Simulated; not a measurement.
# What HF and r²SCAN cost for GeSi2NH6Cl

GeSi2NH6Cl (SMILES [SiH3]N[SiH2][Ge][Cl]) has 11 atoms, and is taken here as neutral and with spin multiplicity 1. A run at the r²SCAN-D4/def2-SVP level (130 basis functions) took 2.7 s, on 2 threads of an Intel Xeon Platinum 8259CL (Cascade Lake). Every run below took under ten seconds.

Neighbour distances include: Ge–Cl 2.17 Å, Ge–Si 2.45 Å, Si–N 1.72 to 1.76 Å, Si–H 1.46 to 1.49 Å. Single points, run with an electronic-structure code. Each one ran with 2 threads of an Intel Xeon Platinum 8259CL (Cascade Lake).
- r²SCAN-D4 (def2-SVP, 130 functions; no search from other starts): 2.7 s; energy −3173.85342 hartree, HOMO–LUMO gap 1.87 eV
- HF (STO-3G, 56 functions): 0.54 s; energy −3134.83006 hartree

No ratio is drawn from the two times, since the runs differ in settings.

The r²SCAN-D4/def2-SVP run was launched with `dft run input.yaml --threads 2 --pin off --max-ram 6090MiB --events-out events.jsonl --progress --plain --runs-dir runs`.

Each time is the wall time of a single run on a shared host, where other jobs can slow it. The times of the program are those of a development build of December 2026. Unless noted, its times include a search for a lower state from other starts. Results belong to these settings; their convergence is not shown here.
